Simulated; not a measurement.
Al2BH5 at 6 levels of theory: results, times and hardware

Al2BH5 has 8 atoms, and is taken here as neutral and with spin multiplicity 1. A run at the CCSD(T)/def2-TZVPP level (185 basis functions) took 15 s, on 2 threads of an Intel Xeon Platinum 8488C (Sapphire Rapids). Every run below took under a minute.

Neighbour distances: Al–Al 2.35 Å, Al–B 2.15 Å, Al–H 1.58 to 1.82 Å, B–H 1.20 to 1.28 Å. Single points, computed with an electronic-structure code. Settings: def2-TZVPP (185 functions). Each one ran with 2 threads of an Intel Xeon Platinum 8488C (Sapphire Rapids).

Method     Energy (hartree)  Correlation energy (hartree)  HOMO–LUMO gap (eV)  Wall time  Notes
PBE-D4     −512.35606        –                             –                   1.5 s
r²SCAN-D4  −512.60261        –                             –                   2.5 s
B3LYP-D4   −512.73640        –                             –                   1.7 s
PBE0-D4    −512.41129        –                             3.90                1.8 s
ωB97M-V    −512.60658        –                             –                   6.0 s
CCSD(T)    −511.72238        −0.34927                      –                   15 s       11 frozen orbitals

On like hardware and at like settings, r²SCAN-D4 took about 1.6 times as long as PBE-D4, ωB97M-V about 4.0 times and CCSD(T) about 9.7 times.

The CCSD(T) run was launched with:
    dft run in.yaml --threads 2 --pin off --events-out ev --progress --plain --max-ram 4352MiB

Each time is the wall time of a single run on a host shared with other jobs, which makes it rough. The program was a development build of December 2026, and later builds may differ in speed. Unless noted, its times include a search for a lower state from other starts. Results belong to these settings; their convergence is not shown here.
